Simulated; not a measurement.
# The cost of calculations on TaNH3

TaNH3 has 5 atoms, and is taken here with a charge of +1 and with spin multiplicity 1. A run at the CCSDT(Q)/def2-SVP level (61 basis functions) took 29 s, on one NVIDIA H100 GPU and 2 threads of an AMD EPYC 7R13 (Zen 3). Every run below took under five minutes.

Neighbour distances: Ta–N 2.28 Å, N–H 1.02 Å. Single points, computed with an electronic-structure code. Settings: def2-SVP (61 functions); core potential.

| Method | Energy (hartree) | Correlation energy (hartree) | Wall time | Hardware | Notes |
| --- | --- | --- | --- | --- | --- |
| PBE | −113.09617 | – | 81 s | 1 thread, AMD EPYC 7R13 (Zen 3) | unrestricted |
| revPBE | −113.19059 | – | 91 s | 1 thread, AMD EPYC 7R13 (Zen 3) | unrestricted |
| r²SCAN | −113.13808 | – | 2.4 min | 1 thread, AMD EPYC 7R13 (Zen 3) | unrestricted; also forces |
| HF | −112.24644 | – | 15 s | 1 thread, AMD EPYC 7R13 (Zen 3) | unrestricted |
| B3LYP | −113.16628 | – | 75 s | 1 thread, AMD EPYC 7R13 (Zen 3) | unrestricted |
| PBE0 | −113.06653 | – | 58 s | 1 thread, AMD EPYC 7R13 (Zen 3) | unrestricted; also forces |
| ωB97M-V | −113.02655 | – | 3.3 min | 1 thread, AMD EPYC 7R13 (Zen 3) | unrestricted; also forces |
| B2PLYP | −112.89271 | – | 86 s | 1 thread, AMD EPYC 7R13 (Zen 3) | 5 frozen orbitals; unrestricted |
| RPA@PBE | −112.64596 | −0.42037 | 77 s | 1 thread, AMD EPYC 7R13 (Zen 3) | 5 frozen orbitals; unrestricted |
| CCSDT(Q) | −112.49434 | −0.31172 | 29 s | 1 × NVIDIA H100 + 2 threads, AMD EPYC 7R13 (Zen 3) | 5 frozen orbitals |

No ratio to PBE is drawn for the higher levels, because of different hardware or settings or searches for a lower state. ⟨S²⟩ of the unrestricted determinant reaches 1.92, against 0.00 for a pure spin state.

The CCSDT(Q) run was launched with `dft run in.yaml --threads 2 --pin off --events-out ev --progress --plain --max-ram 24576MiB --backend cuda --devices 0, --max-vram 18GiB`.

Times are wall-clock times, each measured once on a host shared with other jobs, which makes it rough. Other jobs may have used the GPU too. The program was a development build of December 2026, and later builds may differ in speed. Unless noted, its times include a search for a lower state from other starts. Results belong to these settings; their convergence is not shown here.
